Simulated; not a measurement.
# What PBE and CCSD(T) cost for C2H3SSi

C2H3SSi has 7 atoms, and is taken here with a charge of −1 and with spin multiplicity 1. A run at the CCSD(T)/def2-TZVPPD level (224 basis functions) needed 43 s, on 2 threads of an Arm Neoverse V2.

Neighbour distances: C–S 1.68 to 1.81 Å, Si–C 1.65 Å, C–H 1.09 to 1.10 Å. Single points, run with an electronic-structure code. Settings: def2-TZVPPD (224 functions). Each run used 2 threads of an Arm Neoverse V2.

| Method | Energy (hartree) | Correlation energy (hartree) | HOMO–LUMO gap (eV) | Wall time | Notes |
| --- | --- | --- | --- | --- | --- |
| PBE-D4 | −765.29969 | – | – | 3.5 s |  |
| r²SCAN-D4 | −765.60985 | – | – | 7.0 s |  |
| B3LYP-D4 | −765.76146 | – | – | 4.8 s |  |
| PBE0-D4 | −765.35580 | – | 3.28 | 4.7 s |  |
| ωB97M-V | −765.62940 | – | – | 15 s |  |
| CCSD(T) | −764.61835 | −0.70690 | – | 43 s | 12 frozen orbitals |

With matching settings and hardware, r²SCAN-D4 took about 2.0 times as long as PBE-D4, ωB97M-V about 4.1 times and CCSD(T) about 12 times.

The CCSD(T) run was launched with `dft run in.yaml --threads 2 --pin off --events-out ev --progress --plain --max-ram 4352MiB`.

Times are wall-clock times, each measured once on a host shared with other jobs, which makes it rough. The program was a development build of December 2026, and later builds may differ in speed. Unless noted, its times include a search for a lower state from other starts. Results belong to these settings; their convergence is not shown here.
